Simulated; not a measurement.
# The cost of calculations on C6H7NO2

C6H7NO2 (SMILES CC(=O)C1=CC1C(N)=O) has 16 atoms, and is taken here as neutral and with spin multiplicity 1. A run at the CCSD(T)/def2-SVP level (161 basis functions) took 86 s, on 2 threads of an Intel Xeon Platinum 8375C (Ice Lake).

Neighbour distances include: C–O 1.22 Å, C–N 1.36 Å, C–C 1.31 to 1.52 Å, N–H 1.01 to 1.02 Å. Single points, computed with an electronic-structure code. Hardware for each run: 2 threads of an Intel Xeon Platinum 8375C (Ice Lake).
- MP2 (def2-TZVPP, 377 functions; 9 frozen orbitals): 21 s; energy −437.17196 hartree, correlation energy −1.61640 hartree
- CCSD(T) (def2-SVP, 161 functions; 9 frozen orbitals): 86 s; energy −436.46943 hartree, correlation energy −1.41459 hartree

No cost ratio is given, since the runs differ in settings.

Another geometry was used too. Neighbour distances include: C–O 1.21 Å, C–N 1.36 Å, C–C 1.31 to 1.52 Å, N–H 1.00 to 1.01 Å. Single point, run with an electronic-structure code. Settings: def2-SVP (161 functions); no search from other starts. r²SCAN-D4 took 3.9 s on 2 threads of an Intel Xeon Platinum 8375C (Ice Lake). Result: energy −437.41704 hartree, HOMO–LUMO gap 2.75 eV.

The CCSD(T)/def2-SVP run was launched with `dft run input.yaml --threads 2 --pin off --max-ram 5220MiB --events-out events.jsonl --progress --plain --runs-dir runs`.

Each time is the wall time of a single run on a host shared with other jobs, which makes it rough. The times of the program are those of a development build of December 2026. Unless noted, its times include a search for a lower state from other starts. The results hold for the settings shown, and need not be converged.
